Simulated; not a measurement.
C15H11N3: results and run times by method

C15H11N3 has 29 atoms, and is taken here with a charge of +1 and with spin multiplicity 2. A run at the PBE0-D4/def2-TZVP level (624 basis functions) took 14 s, on one NVIDIA H100 GPU and 2 threads of an AMD EPYC 7R13 (Zen 3). Every run below took under a minute.

Neighbour distances: C–N 1.33 to 1.35 Å, C–C 1.40 to 1.48 Å, C–H 1.10 to 1.11 Å. Single points, run with an electronic-structure code. Settings: def2-TZVP (624 functions); unrestricted; no search from other starts; density fitting. Hardware for each run: one NVIDIA H100 GPU and 2 threads of an AMD EPYC 7R13 (Zen 3).

Method   Energy (hartree)  Wall time  Notes
PBE-D4   −741.57148        16 s       started from an earlier run
PBE0-D4  −741.60044        14 s

No ratio is drawn from the two times, since the runs differ in settings.

The PBE0-D4 run was launched with:
    dft run in.yaml --threads 2 --pin off --events-out ev --progress --plain --max-ram 32768MiB --backend cuda --devices 0, --max-vram 18GiB

Each time is the wall time of a single run on a shared host, where other jobs can slow it. Other jobs may have used the GPU too. The program was a development build of December 2026, and later builds may differ in speed. The results hold for the settings shown, and need not be converged.
